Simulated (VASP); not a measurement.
# Timings for K2Li2S2O8: RPBE and r²SCAN

The system is a disordered cell of composition K2Li2S2O8. A run at the r²SCAN level (14 atoms, 3×3×4 shifted k mesh) took 28 min in VASP, with 1 MPI rank on an AMD EPYC 7R13 (Zen 3).

Cell: 14 atoms, edges of 5.014, 6.671 and 6.421 Å, angles of 82.8°, 101.1° and 89.3°, 14.93 Å³ per atom. Single point with forces, stress and fields on a grid, computed with VASP 6.6.1. Settings: plane waves to 650 eV with PAW (K_sv, Li_sv, O, S); a 4×3×3 shifted k mesh; no spin polarisation. RPBE took 6.7 min with 1 MPI rank on an Intel Xeon Platinum 8488C (Sapphire Rapids). Result: gap 0.37 eV, pressure −4.4 GPa, largest force 4.170 eV/Å.

The forces show that the atoms are well away from equilibrium.

Another structure of this composition: 14 atoms, edges of 5.873, 7.321 and 5.251 Å, angles of 87.6°, 98.1° and 95.8°, 15.88 Å³ per atom. Single point with forces and stress, run with VASP 6.6.1. Settings: plane waves to 720 eV with PAW (K_sv, Li_sv, O, S); a 3×3×4 shifted k mesh; no spin polarisation. r²SCAN took 28 min with 1 MPI rank on an AMD EPYC 7R13 (Zen 3). Result: no gap, pressure −9.0 GPa, largest force 3.167 eV/Å.

The forces show that the atoms are well away from equilibrium. The time of r²SCAN includes a first step with PBE, which took 6.2 min.

Each step of the r²SCAN run was launched with `mpirun -np 1 vasp_std > vasp.out`.

Times are wall-clock times, each measured once on a host shared with other jobs, which makes it rough. Gaps lie between the cell's highest filled and lowest empty level on the k mesh. Results belong to these settings; their convergence is not shown here.
